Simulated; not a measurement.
Timings for CaMgPd: PBE and r²SCAN

The system is a crystal of composition CaMgPd. A relaxation of cell and atoms at the r²SCAN level (6 atoms, 4×4×4 k mesh) took 3.0 min, on 1 thread of an Arm Neoverse V2. Every run below took under five minutes.

Starting cell: 6 atoms, space group P4/nmm, edges of 4.184, 4.184 and 7.363 Å, angles of 90°, 21.48 Å³ per atom. Relaxations of cell and atoms, run with an electronic-structure code. Settings: a 4×4×4 k mesh; no spin polarisation.

Method  Basis        Relaxed volume (Å³/atom)  Gap (eV)  Wall time  Hardware
PBE     PAW, 420 eV  25.67                     none      1.7 min    1 thread, Arm Neoverse V1
r²SCAN  PAW, 500 eV  25.32                     none      3.0 min    1 thread, Arm Neoverse V2

No ratio is drawn from the two times, since the runs differ in hardware and settings.

The r²SCAN run was launched with:
    dft run input.yaml --threads 1 --pin off --max-ram 3072MiB --backend cpu --events-out ev --progress --plain --runs-dir out

Times are wall-clock times, each measured once on a host shared with other jobs, which makes it rough. The program was a development build of December 2026, and later builds may differ in speed. Results belong to these settings; their convergence is not shown here.
